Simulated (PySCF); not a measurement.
# C6H7NO2 at 2 levels of theory: results, times and hardware

C6H7NO2 (SMILES N#CC1CCCOC1=O) has 16 atoms, and is taken here as neutral and with spin multiplicity 1. An NMR calculation at the PBE0/pcSseg-1 level (188 basis functions) finished in 30 s in PySCF, on 1 thread of an Arm Neoverse V2. Every run below took under a minute.

Neighbour distances: C–O 1.20 to 1.42 Å, C–N 1.14 Å, C–C 1.44 to 1.55 Å, C–H 1.09 to 1.10 Å. NMR calculations with field gradients, run with PySCF 2.14.0 (with in-house routines). Settings: density fitting. Each run used 1 thread of an Arm Neoverse V2.
- PBE0 (pcSseg-1, 188 functions): 30 s; mean C shielding 112.9 ppm, mean H shielding 28.68 ppm, HOMO–LUMO gap 7.72 eV
- ωB97X (6-31G-J, 136 functions; continuum solvent, methanol): 27 s; mean C shielding 120.6 ppm, mean H shielding 29.72 ppm, HOMO–LUMO gap 12.42 eV

No ratio is drawn from the two times, since the runs differ in settings.

Each time is the wall time of a single run on a host shared with other jobs, which makes it rough. The results hold for the settings shown, and need not be converged.
